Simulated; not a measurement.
# CH8AlBSi at 10 levels of theory: results, times and hardware

CH8AlBSi has 12 atoms, and is taken here as neutral and with spin multiplicity 1. A run at the CCSD(T)/def2-TZVPP level (258 basis functions) needed 12 min, on 2 threads of an Arm Neoverse V1.

Neighbour distances include: Al–Si 2.75 Å, B–Si 1.86 Å, Al–C 1.95 Å, Al–B 2.18 Å. Single points, computed with an electronic-structure code. Settings: def2-TZVPP (258 functions). Each one ran with 2 threads of an Arm Neoverse V1.

| Method | Energy (hartree) | Correlation energy (hartree) | HOMO–LUMO gap (eV) | Dipole (D) | Wall time | Notes |
| --- | --- | --- | --- | --- | --- | --- |
| LDA | −596.76221 | – | 3.04 | – | 2.2 s |  |
| BLYP-D4 | −599.65795 | – | 3.12 | – | 4.0 s |  |
| B97M-V | −599.57935 | – | 3.48 | – | 17 s |  |
| r²SCAN-D4 | −599.59465 | – | 3.46 | 0.72 | 9.0 s | also forces |
| HSE06-D4 | −599.35223 | – | 4.05 | – | 6.0 s |  |
| PBE0-D4 | −599.37060 | – | 4.81 | – | 5.5 s |  |
| ωB97X-V | −599.58537 | – | 8.89 | – | 16 s |  |
| PBE-QIDH | −599.17659 | – | – | – | 10 s | 12 frozen orbitals |
| RPA@PBE | −598.95803 | −0.96038 | – | – | 11 s | 12 frozen orbitals |
| CCSD(T) | −598.64109 | −0.59453 | – | – | 12 min | 12 frozen orbitals |

With matching settings and hardware, PBE-QIDH took about 4.5 times as long as LDA, RPA@PBE about 4.8 times and CCSD(T) about 320 times. No ratio to LDA is drawn for r²SCAN-D4, since the runs differ in settings.

The CCSD(T) run was launched with `dft run in.yaml --threads 2 --pin off --events-out ev --progress --plain --max-ram 4352MiB`.

Times are wall-clock times, each measured once on a shared host, where other jobs can slow it. The program was a development build of December 2026, and later builds may differ in speed. Unless noted, its times include a search for a lower state from other starts. The results hold for the settings shown, and need not be converged.
